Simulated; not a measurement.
# How long does r²SCAN take for MgReP3?

The system is a crystal of composition MgReP3. A run at the r²SCAN level (5 atoms, 6×6×6 k mesh) needed 18 s, on 1 thread of an Arm Neoverse V1.

Cell: 5 atoms, space group R3m, edges of 4.780 Å, angles of 68.7°, 18.29 Å³ per atom. Single points with forces and stress, computed with an electronic-structure code. Settings: a 6×6×6 k mesh. Each one ran with 1 thread of an Arm Neoverse V1.

| Method | Basis | Gap (eV) | Pressure (GPa) | Largest force (eV/Å) | Wall time | Notes |
| --- | --- | --- | --- | --- | --- | --- |
| PBE | PAW, 420 eV | none | 0.0 | 0.001 | 26 s | spin-polarised; also populations |
| r²SCAN | PAW, 500 eV | none | −2.7 | 0.264 | 18 s | no spin polarisation |

No ratio is drawn from the two times, since the runs differ in settings.

The r²SCAN run was launched with `dft run input.yaml --threads 1 --pin off --max-ram 2560MiB --backend cpu --events-out ev --progress --plain --runs-dir out`.

Times are wall-clock times, each measured once on a host shared with other jobs, which makes it rough. The program was a development build of December 2026, and later builds may differ in speed. Some runs may not have reached the lowest state. Results belong to these settings; their convergence is not shown here.
